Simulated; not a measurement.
# Timings for B64P64H: PBE, HSE06 and more

The system is a supercell of composition B64P64H with a charge of −1 per cell. A run at the HSE06 level (129 atoms, 1×1×1 shifted k mesh) needed 35 s, on one NVIDIA H100 GPU and 4 threads of an AMD EPYC 7R13 (Zen 3), building on an earlier run.

Cell: 129 atoms, edges of 12.864 Å, angles of 60°, 11.67 Å³ per atom. Single points with forces, computed with an electronic-structure code. Settings: no spin polarisation. Hardware for each run: one NVIDIA H100 GPU and 4 threads of an AMD EPYC 7R13 (Zen 3).

| Method | Basis | k mesh | Gap (eV) | Largest force (eV/Å) | Wall time | Notes |
| --- | --- | --- | --- | --- | --- | --- |
| PBE | PAW (an earlier set), 420 eV | 2×2×2 shifted | 1.01 | 0.127 | 16 s | started from an earlier run; also populations and analysis of states |
| r²SCAN | PAW (an earlier set), 500 eV | 2×2×2 shifted | 1.18 | 0.145 | 11 s |  |
| HSE06 | PAW (an earlier set), 420 eV | 1×1×1 shifted | 1.85 | 0.071 | 35 s | started from an earlier run; also populations and analysis of states |

No ratio to PBE is drawn for r²SCAN or HSE06, since the runs differ in settings.

Each time is the wall time of a single run on a host shared with other jobs, which makes it rough. Other jobs may have used the GPU too. The program was a development build of December 2026, and later builds may differ in speed. Gaps lie between the cell's highest filled and lowest empty level on the k mesh. The results hold for the settings shown, and need not be converged.
